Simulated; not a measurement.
ZnSi31: results and run times by method

The system is a supercell of composition ZnSi31 with a charge of −2 per cell. A run at the HSE06 level (32 atoms, 1×1×1 shifted k mesh) took 16 s, on one NVIDIA H100 GPU and 2 threads of an AMD EPYC 7R13 (Zen 3), building on an earlier run. Every run below took under a minute.

Cell: 32 atoms, edges of 9.474 Å, angles of 109.5°, 20.46 Å³ per atom. Single points with forces, run with an electronic-structure code. Settings: a 1×1×1 shifted k mesh; no spin polarisation. Hardware for each run: one NVIDIA H100 GPU and 2 threads of an AMD EPYC 7R13 (Zen 3).

Method  Basis                         Gap (eV)  Largest force (eV/Å)  Wall time  Notes
PBE     PAW (an earlier set), 550 eV  1.39      0.018                 7.9 s
r²SCAN  PAW (an earlier set), 500 eV  1.60      0.018                 7.8 s
HSE06   PAW (an earlier set), 420 eV  –         0.155                 16 s       started from an earlier run; also populations and analysis of states

No ratio to PBE is drawn for r²SCAN or HSE06, since the runs differ in settings. At one k point in this cell, the results of HSE06 may be off.

Another structure of this composition, at the start: 32 atoms, edges of 9.429 Å, angles of 109.5°, 20.16 Å³ per atom. Relaxation of the atoms, run with an electronic-structure code. Further output: fields on a grid. Settings: plane waves to 500 eV with PAW; a 2×2×2 shifted k mesh; no spin polarisation. r²SCAN took 55 s on 8 threads of an Arm Neoverse V1. Result: gap 0.87 eV.

The r²SCAN (relaxation) run was launched with:
    dft run input.yaml --threads 8 --pin off --max-ram 20480MiB --backend cpu --events-out ev --progress --plain --runs-dir out

Times are wall-clock times, each measured once on a host shared with other jobs, which makes it rough. Other jobs may have used the GPU too. The times of the program are those of a development build of December 2026. Gaps lie between the cell's highest filled and lowest empty level on the k mesh. The 1×1×1 mesh is coarse, and a denser one would cost more. The results hold for the settings shown, and need not be converged.
